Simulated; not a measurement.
Timings for C2H2P: r²SCAN, CCSD(T) and more

C2H2P (SMILES C=C=[P]) has 5 atoms, and is taken here as neutral and with spin multiplicity 2. A run at the CCSD(T)/def2-TZVP level (111 basis functions) needed 26 s, on 1 thread of an Arm Neoverse V2.

Neighbour distances: C–P 1.59 Å, C–C 1.34 Å, C–H 1.10 Å. Single points, run with an electronic-structure code. Settings: unrestricted. Each run used 1 thread of an Arm Neoverse V2.

Method   Basis                       Energy (hartree)  Correlation energy (hartree)  Dipole (D)  Wall time  Notes
PBE0     def2-TZVPD (135 functions)  −418.49280        –                             1.24        5.7 s      also forces
CCSD(T)  def2-TZVP (111 functions)   −418.07869        −0.46342                      –           26 s       7 frozen orbitals

No cost ratio is given, since the runs differ in settings. ⟨S²⟩ of the unrestricted determinant reaches 1.32, against 0.75 for a pure spin state. The T1 diagnostic reaches 0.061, so coupled cluster is less dependable here than usual.

Another geometry was used too. Neighbour distances: C–P 1.60 Å, C–C 1.32 Å, C–H 1.08 Å. Single point, computed with an electronic-structure code. Settings: def2-SVP (56 functions); unrestricted; no search from other starts. r²SCAN-D4 took 2.3 s on 1 thread of an Arm Neoverse V2. Result: energy −418.44616 hartree.

The CCSD(T)/def2-TZVP run was launched with:
    dft run input.yaml --threads 1 --pin off --max-ram 2610MiB --events-out events.jsonl --progress --plain --runs-dir runs

Times are wall-clock times, each measured once on a host shared with other jobs, which makes it rough. The program was a development build of December 2026, and later builds may differ in speed. Unless noted, its times include a search for a lower state from other starts. Results belong to these settings; their convergence is not shown here.
